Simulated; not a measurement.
# The cost of calculations on ZrRuAs

The system is a crystal of composition ZrRuAs. A relaxation of cell and atoms at the r²SCAN level (9 atoms, 6×6×10 k mesh) finished in 4.3 min, on 2 threads of an Arm Neoverse V1.

Starting cell: 9 atoms, space group P-62m, edges of 6.601, 6.601 and 3.919 Å, angles of 90°, 90° and 120°, 16.43 Å³ per atom. Relaxations of cell and atoms, run with an electronic-structure code. Settings: a 6×6×10 k mesh; no spin polarisation.

| Method | Basis | Relaxed volume (Å³/atom) | Gap (eV) | Wall time | Hardware |
| --- | --- | --- | --- | --- | --- |
| PBE | PAW, 420 eV | 16.61 | none | 1.7 min | 4 threads, Arm Neoverse V1 |
| PBEsol | PAW, 420 eV | 16.07 | none | 2.6 min | 4 threads, Arm Neoverse N1 |
| r²SCAN | PAW, 500 eV | 16.41 | none | 4.3 min | 2 threads, Arm Neoverse V1 |

No ratio to PBE is drawn for r²SCAN, since the runs differ in hardware and settings.

The r²SCAN run was launched with `dft run input.yaml --threads 2 --pin off --max-ram 5120MiB --backend cpu --events-out ev --progress --plain --runs-dir out`.

Each time is the wall time of a single run on a host shared with other jobs, which makes it rough. The times of the program are those of a development build of December 2026. Results belong to these settings; their convergence is not shown here.
